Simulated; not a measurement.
Timings for C2H6FGaS: MP2 and CCSD(T)

C2H6FGaS (SMILES [CH3][GaH][CH](F)S) has 11 atoms, and is taken here as neutral and with spin multiplicity 1. A run at the CCSD(T)/def2-SVP level (122 basis functions) took 52 s, on 2 threads of an AMD EPYC (Zen 3). Every run below took under a minute.

Neighbour distances include: Ga–C 1.98 to 2.02 Å, C–S 1.82 Å, C–F 1.39 Å, Ga–H 1.58 Å. Single points, run with an electronic-structure code. Each run used 2 threads of an AMD EPYC (Zen 3).

Method   Basis                       Energy (hartree)  Correlation energy (hartree)  Wall time  Notes
MP2      def2-TZVPP (267 functions)  −2500.51248       −1.00657                      22 s       17 frozen orbitals
CCSD(T)  def2-SVP (122 functions)    −2499.78399       −0.88037                      52 s       17 frozen orbitals

No ratio is drawn from the two times, since the runs differ in settings.

The CCSD(T)/def2-SVP run was launched with:
    dft run input.yaml --threads 2 --pin off --max-ram 5220MiB --events-out events.jsonl --progress --plain --runs-dir runs

Each time is the wall time of a single run on a host shared with other jobs, which makes it rough. The program was a development build of December 2026, and later builds may differ in speed. Unless noted, its times include a search for a lower state from other starts. Results belong to these settings; their convergence is not shown here.
